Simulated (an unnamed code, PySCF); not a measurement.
# What r²SCAN and CCSD(T) cost for C4HF5

C4HF5 (SMILES FC1=CC1(F)C(F)(F)F) has 10 atoms, and is taken here as neutral and with spin multiplicity 1. A run at the CCSD(T)/def2-SVP level (131 basis functions) took 34 s in the unnamed code, on 4 threads of an Arm Neoverse V1.

Neighbour distances: C–F 1.30 to 1.38 Å, C–C 1.30 to 1.52 Å, C–H 1.09 Å. Single points, run with the unnamed code. Hardware for each run: 4 threads of an Arm Neoverse V1.
- MP2 (def2-TZVPP, 293 functions; 9 frozen orbitals): 6.9 s; energy −651.27166 hartree, correlation energy −1.84808 hartree
- CCSD(T) (def2-SVP, 131 functions; 9 frozen orbitals): 34 s; energy −650.11294 hartree, correlation energy −1.48718 hartree

No ratio is drawn from the two times, since the runs differ in settings.

Another geometry was used too. Neighbour distances: C–F 1.30 to 1.37 Å, C–C 1.30 to 1.52 Å, C–H 1.06 Å. NMR calculation with field gradients, run with PySCF 2.14.0 (with in-house routines). Settings: pcSseg-1 (158 functions); density fitting; PBE0. Result: mean C shielding 73.0 ppm, mean H shielding 26.10 ppm, HOMO–LUMO gap 8.54 eV.

Another geometry was used too. Neighbour distances: C–F 1.30 to 1.38 Å, C–C 1.30 to 1.52 Å, C–H 1.06 Å. Single point, computed with the unnamed code. Settings: def2-SVP (131 functions); no search from other starts. r²SCAN-D4 took 1.7 s on 4 threads of an Arm Neoverse V1. Result: energy −651.35489 hartree.

The CCSD(T)/def2-SVP run was launched with `dft run input.yaml --threads 4 --pin off --max-ram 7830MiB --events-out events.jsonl --progress --plain --runs-dir runs`.

Each time is the wall time of a single run on a host shared with other jobs, which makes it rough. The unnamed code was a development build of December 2026, and later builds may differ in speed. Unless noted, its times include a search for a lower state from other starts. The results hold for the settings shown, and need not be converged.
